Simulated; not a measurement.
# The cost of calculations on C2H3BrO2

C2H3BrO2 has 8 atoms, and is taken here with a charge of +1 and with spin multiplicity 2. A run at the B2PLYP/def2-mTZVP level (131 basis functions) took 21 s, on 4 threads of an Arm Neoverse V2. Every run below took under a minute.

Neighbour distances include: C–Br 2.02 Å, C–O 1.20 to 1.34 Å, C–C 1.51 Å, O–H 0.97 Å. Single point with forces, run with an electronic-structure code. Settings: aug-cc-pVTZ (312 functions); unrestricted. LC-ωPBE took 32 s on 4 threads of an Arm Neoverse V2. Result: energy −2801.84548 hartree.

Another geometry was used too. Neighbour distances include: C–Br 2.05 Å, C–O 1.26 to 1.48 Å, C–C 1.58 Å, O–H 0.76 Å. The geometry need not be a minimum. Single point, run with an electronic-structure code. Settings: def2-mTZVP (131 functions); unrestricted. B2PLYP (13 frozen orbitals) took 21 s on 4 threads of an Arm Neoverse V2. Result: energy −2801.57413 hartree.

The B2PLYP/def2-mTZVP run was launched with `dft run in.yaml --threads 4 --pin off --events-out ev --progress --plain --max-ram 10444MiB`.

Times are wall-clock times, each measured once on a shared host, where other jobs can slow it. The times of the program are those of a development build of December 2026. Unless noted, its times include a search for a lower state from other starts. The results hold for the settings shown, and need not be converged.
